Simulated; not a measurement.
# Timings for ScCd26Te27: PBE, HSE06 and more

The system is a supercell of composition ScCd26Te27 with a charge of +1 per cell. A run at the HSE06 level (54 atoms, 1×1×1 shifted k mesh) took 63 s, on one NVIDIA H100 GPU and 2 threads of an AMD EPYC 7R13 (Zen 3), building on an earlier run. Every run below took under five minutes.

Cell: 54 atoms, edges of 13.908 Å, angles of 60°, 35.23 Å³ per atom. Single points with forces, computed with an electronic-structure code. Settings: no spin polarisation. Hardware for each run: one NVIDIA H100 GPU and 2 threads of an AMD EPYC 7R13 (Zen 3).

| Method | Basis | k mesh | Gap (eV) | Largest force (eV/Å) | Wall time | Notes |
| --- | --- | --- | --- | --- | --- | --- |
| PBE | PAW (an earlier set), 420 eV | 2×2×2 shifted | 1.34 | 0.168 | 40 s | started from an earlier run; also populations and analysis of states |
| r²SCAN | PAW (an earlier set), 500 eV | 2×2×2 shifted | 1.76 | 0.220 | 27 s |  |
| HSE06 | PAW (an earlier set), 420 eV | 1×1×1 shifted | – | 0.091 | 63 s | started from an earlier run; also populations and analysis of states |

No ratio to PBE is drawn for r²SCAN or HSE06, since the runs differ in settings. At one k point in this cell, the results of HSE06 may be off.

Times are wall-clock times, each measured once on a host shared with other jobs, which makes it rough. Other jobs may have used the GPU too. The times of the program are those of a development build of December 2026. Gaps lie between the cell's highest filled and lowest empty level on the k mesh. Results belong to these settings; their convergence is not shown here.
